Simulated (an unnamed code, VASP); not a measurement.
# InSi11O23: results and run times by method

The system is a supercell of composition InSi11O23 with a charge of +1 per cell. A run at the HSE06 level (35 atoms, 1×1×1 shifted k mesh) finished in 12 s in the unnamed code, on one NVIDIA H100 GPU and 4 threads of an AMD EPYC 7R13 (Zen 3).

Cell: 35 atoms, edges of 9.902, 9.902 and 5.443 Å, angles of 90°, 90° and 120°, 13.20 Å³ per atom. Single points with forces, populations and analysis of states, computed with the unnamed code. Settings: a 1×1×1 shifted k mesh; no spin polarisation; symmetry off.

| Method | Basis | Gap (eV) | Largest force (eV/Å) | Wall time | Hardware |
| --- | --- | --- | --- | --- | --- |
| r²SCAN | PAW, 500 eV | 4.86 | 0.428 | 14 s | 4 threads, AMD EPYC 7R13 (Zen 3) |
| HSE06 | PAW, 420 eV | 6.13 | 0.552 | 12 s | 1 × NVIDIA H100 + 4 threads, AMD EPYC 7R13 (Zen 3) |

No ratio is drawn from the two times, since the runs differ in hardware and settings.

Another structure of this composition: 35 atoms, edges of 7.454, 7.454 and 10.042 Å, angles of 70.3°, 70.3° and 71.4°, 13.75 Å³ per atom. Single point with forces and stress, run with VASP 6.6.1. Settings: plane waves to 520 eV with PAW (In_d, O, Si); a 1×1×1 shifted k mesh; no spin polarisation; symmetry off; PBE with 1 MPI rank on an AMD EPYC (Zen 5). Result: largest force 0.089 eV/Å.

The HSE06 run was launched with `dft run in.yaml --threads 4 --pin off --max-ram 61750MiB --runs-dir r --events-out ev --progress --plain --backend cuda --devices 0, --max-vram 37GiB`.

Each time is the wall time of a single run on a shared host, where other jobs can slow it. Other jobs may have used the GPU too. The unnamed code was a development build of December 2026, and later builds may differ in speed. Gaps lie between the cell's highest filled and lowest empty level on the k mesh. The 1×1×1 mesh is coarse, and a denser one would cost more. The results hold for the settings shown, and need not be converged.
